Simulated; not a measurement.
GeSiH5OCl at 2 levels of theory: results, times and hardware

GeSiH5OCl has 9 atoms, and is taken here as neutral and with spin multiplicity 1. A run at the r²SCAN-D4/def2-SVP level (107 basis functions) took 1.2 s, on 2 threads of an Intel Xeon Gold 6455B (Sapphire Rapids). Every run below took under ten seconds.

Neighbour distances include: Si–Cl 2.01 Å, Si–O 1.64 Å, Ge–H 1.62 to 1.64 Å, Si–H 1.45 to 1.46 Å. No bond of normal length joins SiH3OCl and GeH2, which come within 2.41 Å. Single points, computed with an electronic-structure code. Each one ran with 2 threads of an Intel Xeon Gold 6455B (Sapphire Rapids).

Method     Basis                     Energy (hartree)  HOMO–LUMO gap (eV)  Wall time  Notes
r²SCAN-D4  def2-SVP (107 functions)  −2904.30764       3.43                1.2 s      no search from other starts
HF         STO-3G (46 functions)     −2868.67636       –                   0.26 s

No ratio is drawn from the two times, since the runs differ in settings.

The r²SCAN-D4/def2-SVP run was launched with:
    dft run input.yaml --threads 2 --pin off --max-ram 4350MiB --events-out events.jsonl --progress --plain --runs-dir runs

Times are wall-clock times, each measured once on a shared host, where other jobs can slow it. The times of the program are those of a development build of December 2026. Unless noted, its times include a search for a lower state from other starts. The results hold for the settings shown, and need not be converged.
